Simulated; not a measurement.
What LDA and CCSD(T) cost for GeSi2H8O

GeSi2H8O (SMILES [SiH3]O[SiH2][GeH3]) has 12 atoms, and is taken here as neutral and with spin multiplicity 1. A run at the CCSD(T)/def2-TZVPP level (275 basis functions) finished in 2.7 min, on 4 threads of an Intel Xeon Platinum 8259CL (Cascade Lake). Every run below took under five minutes.

Neighbour distances: Ge–Si 2.38 Å, Si–O 1.64 Å, Ge–H 1.54 Å, Si–H 1.48 to 1.49 Å. Single points, run with an electronic-structure code. Each one ran with 4 threads of an Intel Xeon Platinum 8259CL (Cascade Lake).

Method      Basis                       Energy (hartree)  Correlation energy (hartree)  HOMO–LUMO gap (eV)  Dipole (D)  Wall time  Notes
LDA         def2-TZVPP (275 functions)  −2730.05423       –                             5.31                –           1.6 s
BLYP-D4     def2-TZVPP (275 functions)  −2736.18734       –                             5.52                –           2.7 s
B97M-V      def2-TZVPP (275 functions)  −2735.59286       –                             6.00                –           9.0 s
r²SCAN-D4   def2-TZVPP (275 functions)  −2736.04812       –                             6.09                0.41        5.0 s      also forces
HSE06-D4    def2-TZVPP (275 functions)  −2735.54195       –                             6.72                –           4.6 s
PBE0-D4     def2-TZVPP (275 functions)  −2735.55960       –                             7.49                –           4.0 s
r²SCANh-D4  def2-TZVPP (275 functions)  −2736.03370       –                             6.80                –           6.5 s
PBE-QIDH    def2-TZVPP (275 functions)  −2735.04976       –                             –                   –           7.5 s      20 frozen orbitals
MP2         def2-QZVPP (526 functions)  −2734.01388       −1.05109                      –                   –           29 s       20 frozen orbitals
RPA@PBE     def2-TZVPP (275 functions)  −2734.12040       −1.29932                      –                   –           7.0 s      20 frozen orbitals
CCSD(T)     def2-TZVPP (275 functions)  −2733.72663       −0.82897                      –                   –           2.7 min    20 frozen orbitals

On like hardware and at like settings, PBE-QIDH/def2-TZVPP took about 4.6 times as long as LDA/def2-TZVPP, RPA@PBE/def2-TZVPP about 4.2 times and CCSD(T)/def2-TZVPP about 99 times. No ratio to LDA/def2-TZVPP is drawn for r²SCAN-D4/def2-TZVPP or MP2/def2-QZVPP, since the runs differ in settings.

The CCSD(T)/def2-TZVPP run was launched with:
    dft run in.yaml --threads 4 --pin off --events-out ev --progress --plain --max-ram 10444MiB

Times are wall-clock times, each measured once on a host shared with other jobs, which makes it rough. The times of the program are those of a development build of December 2026. Unless noted, its times include a search for a lower state from other starts. The results hold for the settings shown, and need not be converged.
